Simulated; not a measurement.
# Timings for AlB2SiH7O: PBE, CCSD(T) and more

AlB2SiH7O has 12 atoms, and is taken here as neutral and with spin multiplicity 1. A run at the CCSD(T)/def2-TZVPP level (275 basis functions) took 2.0 min, on 4 threads of an Arm Neoverse V2. Every run below took under five minutes.

Neighbour distances include: Al–Si 2.88 Å, B–Si 1.96 to 2.09 Å, Al–B 2.11 Å, B–O 1.34 Å. Single points, run with an electronic-structure code. Each run used 4 threads of an Arm Neoverse V2.

| Method | Basis | Energy (hartree) | Correlation energy (hartree) | HOMO–LUMO gap (eV) | Dipole (D) | Wall time | Notes |
| --- | --- | --- | --- | --- | --- | --- | --- |
| PBE-D4 | def2-TZVPP (275 functions) | −660.62504 | – | 1.86 | 2.36 | 2.4 s | also forces |
| r²SCAN-D4 | def2-TZVPP (275 functions) | −660.95067 | – | 2.17 | 2.43 | 4.5 s | also forces |
| PBE0-D4 | def2-TZVPP (275 functions) | −660.68928 | – | 3.52 | – | 2.8 s |  |
| ωB97M-V | def2-TZVPP (275 functions) | −660.96885 | – | 7.22 | 2.67 | 11 s | also forces |
| ωB97X-V | def2-TZVPP (275 functions) | −660.95124 | – | 7.58 | – | 8.0 s |  |
| B2PLYP | def2-TZVPP (275 functions) | −660.72666 | – | – | – | 5.5 s | 13 frozen orbitals |
| MP2 | def2-QZVPP (521 functions) | −659.89332 | −0.69363 | – | – | 22 s | 13 frozen orbitals |
| CCSD(T) | def2-TZVPP (275 functions) | −659.91595 | −0.73814 | – | – | 2.0 min | 13 frozen orbitals |

On like hardware and at like settings, r²SCAN-D4/def2-TZVPP took about 1.9 times as long as PBE-D4/def2-TZVPP, and ωB97M-V/def2-TZVPP about 4.6 times. No ratio to PBE-D4/def2-TZVPP is drawn for the other higher levels, since the runs differ in settings.

The CCSD(T)/def2-TZVPP run was launched with `dft run in.yaml --threads 4 --pin off --events-out ev --progress --plain --max-ram 10444MiB`.

Times are wall-clock times, each measured once on a shared host, where other jobs can slow it. The times of the program are those of a development build of December 2026. Unless noted, its times include a search for a lower state from other starts. The results hold for the settings shown, and need not be converged.
